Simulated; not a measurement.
# C6H4NOP at 3 levels of theory: results, times and hardware

C6H4NOP (SMILES N#Cc1cc(O)ccp1) has 13 atoms, and is taken here as neutral and with spin multiplicity 1. A run at the CCSD(T)/def2-SVP level (150 basis functions) needed 1.9 min, on 2 threads of an Intel Xeon at 2.5 GHz (Skylake/Cascade Lake).

Neighbour distances include: C–P 1.75 to 1.77 Å, C–O 1.35 Å, C–N 1.16 Å, C–C 1.39 to 1.43 Å. Single points, computed with an electronic-structure code. Each run used 2 threads of an Intel Xeon at 2.5 GHz (Skylake/Cascade Lake).

| Method | Basis | Energy (hartree) | Correlation energy (hartree) | Wall time | Notes |
| --- | --- | --- | --- | --- | --- |
| MP2 | def2-TZVPP (346 functions) | −701.20101 | −1.49741 | 56 s | 13 frozen orbitals |
| CCSD(T) | def2-SVP (150 functions) | −700.48879 | −1.31311 | 1.9 min | 13 frozen orbitals |

No cost ratio is given, since the runs differ in settings.

Another geometry was used too. Neighbour distances include: C–P 1.74 to 1.75 Å, C–O 1.36 Å, C–N 1.15 Å, C–C 1.37 to 1.41 Å. Single point, computed with an electronic-structure code. Settings: def2-SVP (150 functions); no search from other starts. r²SCAN-D4 took 6.3 s on 2 threads of an Intel Xeon at 2.5 GHz (Skylake/Cascade Lake). Result: energy −701.74884 hartree, HOMO–LUMO gap 3.47 eV.

The CCSD(T)/def2-SVP run was launched with `dft run input.yaml --threads 2 --pin off --max-ram 5220MiB --events-out events.jsonl --progress --plain --runs-dir runs`.

Each time is the wall time of a single run on a shared host, where other jobs can slow it. The program was a development build of December 2026, and later builds may differ in speed. Unless noted, its times include a search for a lower state from other starts. The results hold for the settings shown, and need not be converged.
